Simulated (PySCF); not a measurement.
How long does CAM-B3LYP take for CeO2?

CeO2 has 3 atoms, and is taken here with a charge of +2 and with spin multiplicity 1. A run at the CAM-B3LYP level (58 basis functions) took 2.0 s in PySCF, on 2 threads of an Arm Neoverse V1, building on an earlier run. Every run below took under ten seconds.

Neighbour distances: Ce–O 1.96 Å, O–O 1.46 Å. Single points with forces, run with PySCF 2.14.0. Settings: Ce lcecp-2-SVP with ECP46, O def2-SVP (58 functions); density fitting; started from an earlier run. Each one ran with 2 threads of an Arm Neoverse V1.

Method     Energy (hartree)  HOMO–LUMO gap (eV)  Wall time
BP86       −188.15597        2.87                2.0 s
revPBE     −188.09373        2.83                2.0 s
r²SCAN     −188.01540        3.26                2.4 s
CAM-B3LYP  −187.96274        7.44                2.0 s

No ratio to BP86 is drawn for r²SCAN or CAM-B3LYP, because of a start from an earlier run.

The CAM-B3LYP run was launched with:
    OMP_NUM_THREADS=2 python run.py

Each time is the wall time of a single run on a host shared with other jobs, which makes it rough. Results belong to these settings; their convergence is not shown here.
